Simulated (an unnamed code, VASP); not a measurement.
# What PBE and r²SCAN cost for CsCrO3

The system is a crystal of composition CsCrO3. A run at the r²SCAN level (5 atoms, 6×6×6 k mesh) took 5.6 min in VASP, with 1 MPI rank on an AMD EPYC 7R43 (Zen 3).

Starting cell: 10 atoms, space group Pm-3m, edges of 3.772, 3.772 and 7.543 Å, angles of 90°, 10.73 Å³ per atom. Relaxation of cell and atoms, computed with the unnamed code. Further output: DOS, Bader charges, populations and fields on a grid. Settings: plane waves to 420 eV with PAW; a 6×6×3 k mesh; spin-polarised; started from an earlier run; PBE+U (U = 1.9 eV on Cr). Result: relaxed volume 12.76 Å³/atom, no gap, net moment 2.00 μB.

Another cell: 5 atoms, space group Pm-3m, edges of 3.830 Å, angles of 90°, 11.23 Å³ per atom. Single point with populations, run with VASP 6.6.1. Settings: plane waves to 520 eV with PAW (Cr_pv, Cs_sv, O); a 6×6×6 k mesh; spin-polarised. r²SCAN took 5.6 min with 1 MPI rank on an AMD EPYC 7R43 (Zen 3). Result: no gap, pressure 14.8 GPa.

The time of r²SCAN includes a first step with PBE, which took 1.8 min.

Each step of the r²SCAN run was launched with `mpirun -np 1 vasp_std > vasp.out`.

Each time is the wall time of a single run on a host shared with other jobs, which makes it rough. The unnamed code was a development build of December 2026. The results hold for the settings shown, and need not be converged.
